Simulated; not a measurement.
# Timings for C7H6FeO3: PBE and PBE0

C7H6FeO3 has 17 atoms, and is taken here as neutral and with spin multiplicity 1. A geometry optimisation at the PBE0-D4/def2-TZVP level (391 basis functions) finished in 2.5 min, on 8 threads of an Arm Neoverse V2. Every run below took under five minutes.

Neighbour distances at the start: Fe–C 1.76 to 2.23 Å, C–O 1.16 to 1.17 Å, C–C 1.41 to 1.46 Å, C–H 1.10 Å. Geometry optimisation, computed with an electronic-structure code. Settings: def2-TZVP (391 functions). PBE0-D4 took 2.5 min on 8 threads of an Arm Neoverse V2. Result: energy −1759.17039 hartree, dipole 3.26 D.

Neighbour distances at the start: Fe–C 1.75 to 2.54 Å, C–O 1.15 Å, C–C 1.36 to 1.46 Å, C–H 1.08 to 1.09 Å. Geometry optimisation, run with an electronic-structure code. Settings: def2-SVP (201 functions). PBE-D4 took 35 s on 8 threads of an Arm Neoverse V2. Result: energy −1758.50504 hartree, dipole 3.21 D.

The PBE0-D4/def2-TZVP run was launched with `dft run input.yaml --threads 8 --pin off --max-ram 22528MiB --backend cpu --events-out ev --progress --plain --runs-dir out`.

Each time is the wall time of a single run on a host shared with other jobs, which makes it rough. The program was a development build of December 2026, and later builds may differ in speed. Unless noted, its times include a search for a lower state from other starts. Results belong to these settings; their convergence is not shown here.
